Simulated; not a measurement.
# What PBE and CCSD(T) cost for CH8S2Si2

CH8S2Si2 (SMILES CS[SiH2][SiH2]S) has 13 atoms, and is taken here as neutral and with spin multiplicity 1. A run at the CCSD(T)/def2-TZVPP level (311 basis functions) finished in 15 min, on 4 threads of an Intel Xeon at 2.5 GHz.

Neighbour distances include: Si–S 2.14 Å, Si–Si 2.35 Å, C–S 1.82 Å, S–H 1.35 Å. Single points, computed with an electronic-structure code. Each run used 4 threads of an Intel Xeon at 2.5 GHz.

| Method | Basis | Energy (hartree) | Correlation energy (hartree) | HOMO–LUMO gap (eV) | Dipole (D) | Wall time | Notes |
| --- | --- | --- | --- | --- | --- | --- | --- |
| PBE-D4 | def2-TZVPP (311 functions) | −1417.70682 | – | 4.45 | 1.78 | 7.0 s | also forces |
| r²SCAN-D4 | def2-TZVPP (311 functions) | −1418.27069 | – | 4.94 | 1.86 | 12 s | also forces |
| PBE0-D4 | def2-TZVPP (311 functions) | −1417.83992 | – | 6.41 | – | 10 s |  |
| ωB97M-V | def2-TZVPP (311 functions) | −1418.27497 | – | 10.24 | 1.75 | 33 s | also forces |
| ωB97X-V | def2-TZVPP (311 functions) | −1418.17856 | – | 10.69 | – | 21 s |  |
| B2PLYP | def2-TZVPP (311 functions) | −1417.85638 | – | – | – | 20 s | 21 frozen orbitals |
| MP2 | def2-QZVPP (577 functions) | −1416.45444 | −0.84852 | – | – | 88 s | 21 frozen orbitals |
| CCSD(T) | def2-TZVPP (311 functions) | −1416.46690 | −0.90311 | – | – | 15 min | 21 frozen orbitals |

On like hardware and at like settings, r²SCAN-D4/def2-TZVPP took about 1.7 times as long as PBE-D4/def2-TZVPP, and ωB97M-V/def2-TZVPP about 4.6 times. No ratio to PBE-D4/def2-TZVPP is drawn for the other higher levels, since the runs differ in settings.

The CCSD(T)/def2-TZVPP run was launched with `dft run in.yaml --threads 4 --pin off --events-out ev --progress --plain --max-ram 10444MiB`.

Each time is the wall time of a single run on a shared host, where other jobs can slow it. The program was a development build of December 2026, and later builds may differ in speed. Unless noted, its times include a search for a lower state from other starts. Results belong to these settings; their convergence is not shown here.
